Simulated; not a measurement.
Timings for CH7BClN: PBE and PBE0

CH7BClN has 11 atoms, and is taken here as neutral and with spin multiplicity 1. A geometry optimisation at the PBE0/6-31G* level (78 basis functions) took 1.8 min, on 1 thread of an Arm Neoverse V1. Every run below took under five minutes.

Neighbour distances at the start include: B–Cl 1.84 Å, B–N 1.39 Å, B–C 1.57 Å, N–H 1.01 Å. No bond of normal length joins CH5BClN and H2, which come within 2.40 Å. Geometry optimisation, run with an electronic-structure code. Settings: 6-31G* (78 functions). PBE0 took 1.8 min on 1 thread of an Arm Neoverse V1. Result: energy −581.86464 hartree, dipole 2.95 D.

Neighbour distances at the start include: B–Cl 1.84 Å, B–N 1.40 Å, B–C 1.57 Å, N–H 1.02 Å. No bond of normal length joins CH5BClN and H2, which come within 2.40 Å. Geometry optimisation, computed with an electronic-structure code. Settings: 6-31G* (78 functions). PBE-D4 took 52 s on 1 thread of an Arm Neoverse V2. Result: energy −581.80884 hartree, dipole 2.92 D.

The PBE0 run was launched with:
    dft run input.yaml --threads 1 --pin off --max-ram 2048MiB --backend cpu --events-out ev --progress --plain --runs-dir out

Times are wall-clock times, each measured once on a shared host, where other jobs can slow it. The program was a development build of December 2026, and later builds may differ in speed. Unless noted, its times include a search for a lower state from other starts. Results belong to these settings; their convergence is not shown here.
